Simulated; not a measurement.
# Timings for CH5NSiTe: PBE, CCSD(T) and more

CH5NSiTe (SMILES C1N[SiH2][Te]1) has 9 atoms, and is taken here as neutral and with spin multiplicity 1. A run at the CCSD(T)/def2-TZVPP level (224 basis functions) took 86 s, on 4 threads of an Arm Neoverse V2. Every run below took under five minutes.

Neighbour distances include: Si–Te 2.49 Å, C–Te 2.19 Å, Si–N 1.71 Å, C–N 1.45 Å. Single points, run with an electronic-structure code. Settings: core potential. Each one ran with 4 threads of an Arm Neoverse V2.

| Method | Basis | Energy (hartree) | Correlation energy (hartree) | HOMO–LUMO gap (eV) | Dipole (D) | Wall time | Notes |
| --- | --- | --- | --- | --- | --- | --- | --- |
| PBE-D4 | def2-TZVPP (224 functions) | −653.17442 | – | 3.04 | 1.89 | 1.8 s | also forces |
| r²SCAN-D4 | def2-TZVPP (224 functions) | −653.46880 | – | 3.45 | 2.01 | 3.7 s | also forces |
| PBE0-D4 | def2-TZVPP (224 functions) | −653.23003 | – | 4.88 | – | 2.1 s |  |
| ωB97M-V | def2-TZVPP (224 functions) | −653.35130 | – | 8.75 | 1.90 | 8.0 s | also forces |
| ωB97X-V | def2-TZVPP (224 functions) | −653.35480 | – | 9.06 | – | 6.0 s |  |
| B2PLYP | def2-TZVPP (224 functions) | −653.06567 | – | – | – | 3.9 s | 11 frozen orbitals |
| MP2 | def2-QZVPP (416 functions) | −652.39803 | −1.15924 | – | – | 13 s | 11 frozen orbitals |
| CCSD(T) | def2-TZVPP (224 functions) | −652.22397 | −1.00073 | – | – | 86 s | 11 frozen orbitals |

On like hardware and at like settings, r²SCAN-D4/def2-TZVPP took about 2.0 times as long as PBE-D4/def2-TZVPP, and ωB97M-V/def2-TZVPP about 4.5 times. No ratio to PBE-D4/def2-TZVPP is drawn for the other higher levels, since the runs differ in settings.

The CCSD(T)/def2-TZVPP run was launched with `dft run in.yaml --threads 4 --pin off --events-out ev --progress --plain --max-ram 10444MiB`.

Times are wall-clock times, each measured once on a shared host, where other jobs can slow it. The times of the program are those of a development build of December 2026. Unless noted, its times include a search for a lower state from other starts. The results hold for the settings shown, and need not be converged.
